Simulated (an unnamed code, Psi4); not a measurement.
# The cost of calculations on C2H3S

C2H3S (SMILES C=[C]S) has 6 atoms, and is taken here as neutral and with spin multiplicity 2.

Neighbour distances: C–S 1.69 Å, C–C 1.30 Å, S–H 1.34 Å, C–H 1.08 to 1.09 Å. Single points, run with Psi4 1.11.

| Method | Basis | Energy (hartree) | Correlation energy (hartree) | Dipole (D) | Wall time | Hardware | Notes |
| --- | --- | --- | --- | --- | --- | --- | --- |
| PBE | def2-SVPD (91 functions) | −475.65622 | – | 0.57 | 29 s | 1 thread, Intel Xeon Platinum 8488C (Sapphire Rapids) | unrestricted |
| XLYP | 6-311G(2df,2pd) (140 functions) | −476.31114 | – | 0.56 | 19 s | 1 thread, AMD EPYC 7R13 (Zen 3) | unrestricted; density fitting |
| r²SCAN | def2-SVPD (91 functions) | −475.85707 | – | 0.60 | 82 s | 1 thread, Intel Xeon Platinum 8488C (Sapphire Rapids) | unrestricted; also forces |
| HF | STO-3G (22 functions) | −469.61819 | – | 0.72 | 3.0 s | 1 thread, AMD EPYC 7R13 (Zen 3) | unrestricted |
| B3LYP | def2-TZVP (117 functions) | −476.17147 | – | 0.59 | 35 s | 1 thread, Intel Xeon Platinum 8581C (Emerald Rapids) | unrestricted |
| PBE0 | def2-SVP (61 functions) | −475.68603 | – | 0.70 | 26 s | 1 thread, AMD EPYC 7R13 (Zen 3) | unrestricted; also forces |
| MP2 | aug-cc-pVDZ (100 functions) | −475.32027 | −0.38131 | – | 10 s | 1 thread, Intel Xeon Platinum 8581C (Emerald Rapids) | 7 frozen orbitals; unrestricted |
| CCSD | cc-pVDZ-DK (61 functions) | −476.45310 | −0.41766 | – | 17 s | 1 thread, AMD EPYC 7B13 (Zen 3) | 7 frozen orbitals; restricted open-shell; DKH2 |

No ratio to PBE/def2-SVPD is drawn for the higher levels, since the runs differ in hardware or settings. ⟨S²⟩ of the unrestricted determinant reaches 1.07, against 0.75 for a pure spin state.

Another geometry was used too. Neighbour distances: C–S 1.69 Å, C–C 1.31 Å, S–H 1.35 Å, C–H 1.09 Å. Single points, run with the unnamed code. Settings: def2-TZVPP (146 functions); unrestricted. Hardware for each run: 2 threads of an Arm Neoverse V2.

| Method | Energy (hartree) | Correlation energy (hartree) | Notes |
| --- | --- | --- | --- |
| PBE-D4 | −475.87985 | – |  |
| r²SCAN-D4 | −476.07851 | – |  |
| ωB97M-V | −476.08612 | – |  |
| CCSD(T) | −475.49868 | −0.52752 | 7 frozen orbitals |

No ratio to PBE-D4 is drawn for r²SCAN-D4, ωB97M-V or CCSD(T), because of different settings or searches for a lower state. ⟨S²⟩ of the unrestricted determinant reaches 0.94, against 0.75 for a pure spin state.

The CCSD(T)/def2-TZVPP run was launched with `dft run in.yaml --threads 2 --pin off --events-out ev --progress --plain --max-ram 4352MiB`.

Each time is the wall time of a single run on a host shared with other jobs, which makes it rough. Results belong to these settings; their convergence is not shown here.
